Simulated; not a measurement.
# What HF and r²SCAN cost for SnPHF2

SnPHF2 (SMILES F[PH](F)=[Sn]) has 5 atoms, and is taken here as neutral and with spin multiplicity 3, which need not be its ground state. A run at the r²SCAN-D4/def2-SVP level (77 basis functions) needed 2.0 s, on 1 thread of an Intel Xeon 6975P-C (Granite Rapids).

Neighbour distances: Sn–P 2.48 Å, P–F 1.63 Å, P–H 1.41 Å. Single points, run with an electronic-structure code. Settings: unrestricted. Hardware for each run: 1 thread of an Intel Xeon 6975P-C (Granite Rapids).

| Method | Basis | Energy (hartree) | Wall time | Notes |
| --- | --- | --- | --- | --- |
| r²SCAN-D4 | def2-SVP (77 functions) | −755.65025 | 2.0 s | no search from other starts; core potential |
| HF | STO-3G (47 functions) | −6496.75220 | 0.62 s |  |

No cost ratio is given, since the runs differ in settings.

The r²SCAN-D4/def2-SVP run was launched with `dft run input.yaml --threads 1 --pin off --max-ram 2610MiB --events-out events.jsonl --progress --plain --runs-dir runs`.

Each time is the wall time of a single run on a host shared with other jobs, which makes it rough. The program was a development build of December 2026, and later builds may differ in speed. Unless noted, its times include a search for a lower state from other starts. Results belong to these settings; their convergence is not shown here.
